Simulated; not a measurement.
The cost of calculations on C4H3ClFN

C4H3ClFN (SMILES Fc1[nH]ccc1Cl) has 10 atoms, and is taken here as neutral and with spin multiplicity 1. A run at the CCSD(T)/def2-SVP level (117 basis functions) needed 24 s, on 2 threads of an Arm Neoverse V1. Every run below took under a minute.

Neighbour distances include: C–Cl 1.71 Å, C–F 1.32 Å, C–N 1.36 to 1.37 Å, C–C 1.37 to 1.43 Å. Single points, run with an electronic-structure code. Each run used 2 threads of an Arm Neoverse V1.

Method   Basis                       Energy (hartree)  Correlation energy (hartree)  Wall time  Notes
MP2      def2-TZVPP (270 functions)  −767.96738        −1.26422                      13 s       11 frozen orbitals
CCSD(T)  def2-SVP (117 functions)    −767.25526        −1.06752                      24 s       11 frozen orbitals

No cost ratio is given, since the runs differ in settings.

Another geometry was used too. Neighbour distances include: C–Cl 1.71 Å, C–F 1.33 Å, C–N 1.36 Å, C–C 1.37 to 1.41 Å. Single point, run with an electronic-structure code. Settings: def2-SVP (117 functions); no search from other starts. r²SCAN-D4 took 2.8 s on 2 threads of an Arm Neoverse V1. Result: energy −768.43633 hartree, HOMO–LUMO gap 5.44 eV.

The CCSD(T)/def2-SVP run was launched with:
    dft run input.yaml --threads 2 --pin off --max-ram 5220MiB --events-out events.jsonl --progress --plain --runs-dir runs

Each time is the wall time of a single run on a host shared with other jobs, which makes it rough. The program was a development build of December 2026, and later builds may differ in speed. Unless noted, its times include a search for a lower state from other starts. Results belong to these settings; their convergence is not shown here.
